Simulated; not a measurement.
# Timings for GaAlBH3: HF and r²SCAN

GaAlBH3 has 6 atoms, and is taken here as neutral and with spin multiplicity 3, which need not be its ground state. A run at the r²SCAN-D4/def2-SVP level (79 basis functions) finished in 3.6 s, on 2 threads of an Intel Xeon at 2.5 GHz (Skylake/Cascade Lake).

Neighbour distances: Ga–Al 2.96 Å, Ga–B 2.53 Å, Al–B 2.05 Å, B–H 1.19 to 1.20 Å. No bond of normal length joins GaAlBH2 and H, which come within 1.98 Å. Single points, run with an electronic-structure code. Settings: unrestricted. Each one ran with 2 threads of an Intel Xeon at 2.5 GHz (Skylake/Cascade Lake).
- r²SCAN-D4 (def2-SVP, 79 functions; no search from other starts): 3.6 s; energy −2193.43057 hartree
- HF (STO-3G, 35 functions): 14 s; energy −2165.97457 hartree

No cost ratio is given, since the runs differ in settings. ⟨S²⟩ of the unrestricted determinant reaches 3.25, against 2.00 for a pure spin state.

The r²SCAN-D4/def2-SVP run was launched with `dft run input.yaml --threads 2 --pin off --max-ram 4350MiB --events-out events.jsonl --progress --plain --runs-dir runs`.

Each time is the wall time of a single run on a shared host, where other jobs can slow it. The times of the program are those of a development build of December 2026. Unless noted, its times include a search for a lower state from other starts. Results belong to these settings; their convergence is not shown here.
